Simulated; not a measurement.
# SnH4S3: results and run times by method

SnH4S3 (SMILES SS[S][SnH3]) has 8 atoms, and is taken here as neutral and with spin multiplicity 1. A run at the r²SCAN-D4/def2-SVP level (100 basis functions) finished in 1.9 s, on 2 threads of an Arm Neoverse V2.

Neighbour distances: Sn–S 2.42 Å, S–S 2.05 Å, Sn–H 1.67 to 1.68 Å, S–H 1.34 Å. Single points, computed with an electronic-structure code. Hardware for each run: 2 threads of an Arm Neoverse V2.
- r²SCAN-D4 (def2-SVP, 100 functions; no search from other starts; core potential): 1.9 s; energy −1410.89864 hartree, HOMO–LUMO gap 4.25 eV
- HF (STO-3G, 58 functions): 0.40 s; energy −7145.18727 hartree

No cost ratio is given, since the runs differ in settings.

The r²SCAN-D4/def2-SVP run was launched with `dft run input.yaml --threads 2 --pin off --max-ram 5220MiB --events-out events.jsonl --progress --plain --runs-dir runs`.

Each time is the wall time of a single run on a host shared with other jobs, which makes it rough. The program was a development build of December 2026, and later builds may differ in speed. Unless noted, its times include a search for a lower state from other starts. The results hold for the settings shown, and need not be converged.
